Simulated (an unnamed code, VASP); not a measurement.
# CaMg: results and run times by method

The system is a crystal of composition CaMg. A relaxation of cell and atoms at the r²SCAN+rVV10 level (4 atoms, 6×6×4 k mesh) finished in 45 min in VASP, with 1 MPI rank on an AMD EPYC (Zen 5).

Starting cell: 4 atoms, space group P6_3/mmc, edges of 5.632, 5.632 and 6.532 Å, angles of 90°, 90° and 120°, 44.86 Å³ per atom. Relaxation of cell and atoms, computed with VASP 6.6.1. Settings: plane waves to 660 eV with PAW (Ca_sv, Mg); a 6×6×4 k mesh; no spin polarisation. r²SCAN+rVV10 took 45 min with 1 MPI rank on an AMD EPYC (Zen 5). Result: relaxed volume 46.45 Å³/atom, no gap.

The time of r²SCAN+rVV10 includes a first relaxation with PBE, which took 3.7 min.

Starting cell: 4 atoms, space group P6_3mc, edges of 4.473, 4.473 and 7.265 Å, angles of 90°, 90° and 120°, 31.47 Å³ per atom. Relaxation of cell and atoms, run with the unnamed code. Further output: fields on a grid. Settings: plane waves to 420 eV with PAW; a 6×6×4 k mesh; no spin polarisation; PBEsol on 2 threads of an Arm Neoverse V1. Result: relaxed volume 44.86 Å³/atom, no gap.

Each step of the r²SCAN+rVV10 run was launched with `mpirun -np 1 vasp_std > vasp.out`.

Each time is the wall time of a single run on a host shared with other jobs, which makes it rough. Results belong to these settings; their convergence is not shown here.
